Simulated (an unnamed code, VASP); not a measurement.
# MoGaAs3 at 2 levels of theory: results, times and hardware

The system is a crystal of composition MoGaAs3. A relaxation of cell and atoms at the r²SCAN+rVV10 level (5 atoms, 6×6×6 k mesh) took 12 min in VASP, with 1 MPI rank on an AMD EPYC (Zen 5).

Starting cell: 5 atoms, space group Pm-3m, edges of 4.850 Å, angles of 90°, 22.81 Å³ per atom. Relaxation of cell and atoms, computed with VASP 6.6.1. Settings: plane waves to 550 eV with PAW (As, Ga_d, Mo_sv); a 6×6×6 k mesh; no spin polarisation. r²SCAN+rVV10 took 12 min with 1 MPI rank on an AMD EPYC (Zen 5). Result: relaxed volume 23.23 Å³/atom, no gap.

The time of r²SCAN+rVV10 includes a first relaxation with PBE, which took 94 s.

Starting cell: 5 atoms, space group Pm-3m, edges of 4.920 Å, angles of 90°, 23.82 Å³ per atom. Relaxation of cell and atoms, computed with the unnamed code. Settings: plane waves to 420 eV with PAW; a 4×4×4 k mesh; no spin polarisation; PBEsol. Result: relaxed volume 22.81 Å³/atom, no gap.

Each step of the r²SCAN+rVV10 run was launched with `mpirun -np 1 vasp_std > vasp.out`.

Each time is the wall time of a single run on a host shared with other jobs, which makes it rough. The results hold for the settings shown, and need not be converged.
